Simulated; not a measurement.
# What PBE and CCSD(T) cost for CH5FZn

CH5FZn has 8 atoms, and is taken here as neutral and with spin multiplicity 1. A run at the CCSD(T)/def2-TZVPP level (196 basis functions) took 59 s, on 4 threads of an Intel Xeon at 2.5 GHz. Every run below took under a minute.

Neighbour distances: Zn–F 2.03 Å, Zn–C 1.93 Å, Zn–H 1.78 to 1.82 Å, C–H 1.09 Å. The geometry comes from a search for a transition state. Single points, computed with an electronic-structure code. Hardware for each run: 4 threads of an Intel Xeon at 2.5 GHz.

| Method | Basis | Energy (hartree) | Correlation energy (hartree) | HOMO–LUMO gap (eV) | Wall time | Notes |
| --- | --- | --- | --- | --- | --- | --- |
| LDA | def2-TZVPP (196 functions) | −1916.45214 | – | – | 1.7 s |  |
| PBE-D4 | def2-TZVPP (196 functions) | −1919.96419 | – | – | 2.4 s |  |
| B97M-V | def2-TZVPP (196 functions) | −1919.98782 | – | – | 7.5 s |  |
| r²SCAN-D4 | def2-TZVPP (196 functions) | −1920.30318 | – | – | 4.2 s |  |
| HF | STO-3G (33 functions) | −1895.40827 | – | – | 1.1 s |  |
| B3LYP-D4 | def2-TZVPP (196 functions) | −1920.44771 | – | – | 2.9 s |  |
| PBE0-D4 | def2-TZVPP (196 functions) | −1919.98614 | – | 7.80 | 3.3 s |  |
| ωB97M-V | def2-TZVPP (196 functions) | −1920.22036 | – | – | 8.5 s |  |
| B2PLYP | def2-TZVPP (196 functions) | −1920.00492 | – | – | 6.0 s | 11 frozen orbitals |
| MP2 | def2-QZVPP (364 functions) | −1919.13738 | −1.06499 | – | 19 s | 11 frozen orbitals |
| RPA@PBE | def2-TZVPP (196 functions) | −1919.37438 | −1.41803 | – | 5.5 s | 11 frozen orbitals |
| CCSD(T) | def2-TZVPP (196 functions) | −1919.01660 | −0.99341 | – | 59 s | 11 frozen orbitals |

At the same numerical settings on the same kind of machine, B2PLYP/def2-TZVPP took about 2.5 times as long as PBE-D4/def2-TZVPP, RPA@PBE/def2-TZVPP about 2.3 times and CCSD(T)/def2-TZVPP about 24 times. No ratio to PBE-D4/def2-TZVPP is drawn for MP2/def2-QZVPP, since the runs differ in settings.

The CCSD(T)/def2-TZVPP run was launched with `dft run in.yaml --threads 4 --pin off --events-out ev --progress --plain --max-ram 9574MiB`.

Times are wall-clock times, each measured once on a shared host, where other jobs can slow it. The program was a development build of December 2026, and later builds may differ in speed. Unless noted, its times include a search for a lower state from other starts. Results belong to these settings; their convergence is not shown here.
